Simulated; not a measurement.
# The cost of calculations on CuSiPH6

CuSiPH6 has 9 atoms, and is taken here with a charge of −1 and with spin multiplicity 2. A run at the PBE0-D4/def2-TZVPD level (188 basis functions) took 19 s, on 4 threads of an Arm Neoverse V2, building on an earlier run. Every run below took under a minute.

Neighbour distances: Cu–P 2.29 Å, Cu–Si 2.30 Å, P–H 1.42 Å, Si–H 1.51 Å. Single points, computed with an electronic-structure code. Settings: def2-TZVPD (188 functions); unrestricted; no search from other starts; started from an earlier run. Hardware for each run: 4 threads of an Arm Neoverse V2.

| Method | Energy (hartree) | Wall time |
| --- | --- | --- |
| PBE-D4 | −2274.44395 | 9.5 s |
| r²SCAN-D4 | −2274.92968 | 23 s |
| PBE0-D4 | −2274.49319 | 19 s |

No ratio to PBE-D4 is drawn for r²SCAN-D4 or PBE0-D4, because of a start from an earlier run. The highest filled level lies above zero in at least one run, where the extra charge is then held only by the finite basis.

The PBE0-D4 run was launched with `dft run in.yaml --threads 4 --pin off --events-out ev --progress --plain --max-ram 3916MiB`.

Each time is the wall time of a single run on a host shared with other jobs, which makes it rough. The times of the program are those of a development build of December 2026. Results belong to these settings; their convergence is not shown here.
